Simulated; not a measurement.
C2H5NSi: results and run times by method

C2H5NSi has 9 atoms, and is taken here as neutral and with spin multiplicity 1. A run at the CCSD(T)/def2-TZVPP level (205 basis functions) finished in 22 s, on 2 threads of an Intel Xeon 6975P-C (Granite Rapids). Every run below took under a minute.

Neighbour distances include: Si–C 1.67 Å, C–N 1.37 Å, C–C 1.32 Å, Si–H 1.48 Å. Single points, run with an electronic-structure code. Settings: def2-TZVPP (205 functions). Each one ran with 2 threads of an Intel Xeon 6975P-C (Granite Rapids).

Method     Energy (hartree)  Correlation energy (hartree)  HOMO–LUMO gap (eV)  Wall time  Notes
PBE-D4     −423.12487        –                             –                   1.2 s
r²SCAN-D4  −423.33269        –                             –                   2.2 s
B3LYP-D4   −423.47443        –                             –                   1.6 s
PBE0-D4    −423.15643        –                             5.20                2.0 s
ωB97M-V    −423.35244        –                             –                   4.7 s
CCSD(T)    −422.70435        −0.71219                      –                   22 s       8 frozen orbitals

With matching settings and hardware, r²SCAN-D4 took about 1.8 times as long as PBE-D4, ωB97M-V about 3.9 times and CCSD(T) about 18 times.

The CCSD(T) run was launched with:
    dft run in.yaml --threads 2 --pin off --events-out ev --progress --plain --max-ram 4352MiB

Each time is the wall time of a single run on a shared host, where other jobs can slow it. The times of the program are those of a development build of December 2026. Unless noted, its times include a search for a lower state from other starts. Results belong to these settings; their convergence is not shown here.
